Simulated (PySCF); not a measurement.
# The cost of calculations on H3O2

H3O2 has 5 atoms, and is taken here as neutral and with spin multiplicity 2. A run at the CCSD(T)/jun-cc-pV(T+d)Z level (120 basis functions) needed 5.7 min in PySCF, on 1 thread of an Arm Neoverse V1.

Neighbour distances: O–O 1.42 Å, O–H 0.98 to 0.99 Å. Single points, computed with PySCF 2.14.0 (with in-house routines). Settings: unrestricted.

| Method | Basis | Energy (hartree) | Correlation energy (hartree) | Dipole (D) | Wall time | Hardware | Notes |
| --- | --- | --- | --- | --- | --- | --- | --- |
| PBE-D3(BJ) | ma-def2-TZVP (88 functions) | −151.94144 | – | 0.77 | 2.2 s | 1 thread, AMD EPYC 7B13 (Zen 3) | density fitting |
| TPSS-D3(BJ) | ma-def2-TZVP (88 functions) | −152.10788 | – | 0.70 | 5.3 s | 1 thread, AMD EPYC 7B13 (Zen 3) | density fitting |
| HF | jun-cc-pV(T+d)Z (120 functions) | −151.27400 | – | 1.88 | 0.70 s | 1 thread, Arm Neoverse V1 | density fitting |
| B3LYP-D3(BJ) | ma-def2-TZVP (88 functions) | −152.09460 | – | 0.75 | 1.8 s | 1 thread, AMD EPYC 7B13 (Zen 3) | density fitting |
| HSE06 | ma-def2-TZVP (88 functions) | −151.94002 | – | 0.72 | 3.7 s | 1 thread, AMD EPYC 7B13 (Zen 3) | density fitting |
| PBE0-D3(BJ) | jun-cc-pV(T+d)Z (120 functions) | −151.92515 | – | 0.70 | 2.5 s | 1 thread, AMD EPYC 7B13 (Zen 3) | density fitting |
| MP2 | jun-cc-pV(T+d)Z (120 functions) | −151.79976 | −0.52571 | – | 4.9 s | 1 thread, Arm Neoverse V1 | 2 frozen orbitals |
| CCSD(T) | jun-cc-pV(T+d)Z (120 functions) | −151.82769 | −0.55363 | – | 5.7 min | 1 thread, Arm Neoverse V1 | 2 frozen orbitals |

On like hardware and at like settings, CCSD(T)/jun-cc-pV(T+d)Z took about 70 times as long as MP2/jun-cc-pV(T+d)Z. MP2/jun-cc-pV(T+d)Z gives 95 % of the correlation energy of CCSD(T)/jun-cc-pV(T+d)Z. The T1 diagnostic reaches 0.066, so coupled cluster is less dependable here than usual.

Times are wall-clock times, each measured once on a host shared with other jobs, which makes it rough. The results hold for the settings shown, and need not be converged.
